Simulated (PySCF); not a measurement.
# The cost of calculations on C7H7NO

C7H7NO (SMILES C=C1C=C(NC=O)C1=C) has 16 atoms, and is taken here as neutral and with spin multiplicity 1. A TDDFT calculation at the PBE0/def2-SVPD level (239 basis functions) took 46 s in PySCF, on 1 thread of an Arm Neoverse V1. Every run below took under a minute.

Neighbour distances include: C–O 1.20 Å, C–N 1.36 to 1.38 Å, C–C 1.32 to 1.50 Å, N–H 1.01 Å. TDDFT calculations with polarisability, run with PySCF 2.14.0 (with in-house routines). Settings: density fitting. Hardware for each run: 1 thread of an Arm Neoverse V1.
- BLYP (def2-SVP, 161 functions; 1 singlet; continuum solvent, dimethylsulfoxide): 27 s; lowest singlet excitation 3.95 eV, HOMO–LUMO gap 3.34 eV
- PBE0 (def2-SVPD, 239 functions; 6 singlets and 2 triplets): 46 s; lowest singlet excitation 4.41 eV, HOMO–LUMO gap 5.15 eV

No ratio is drawn from the two times, since the runs differ in settings.

Times are wall-clock times, each measured once on a host shared with other jobs, which makes it rough. Results belong to these settings; their convergence is not shown here.
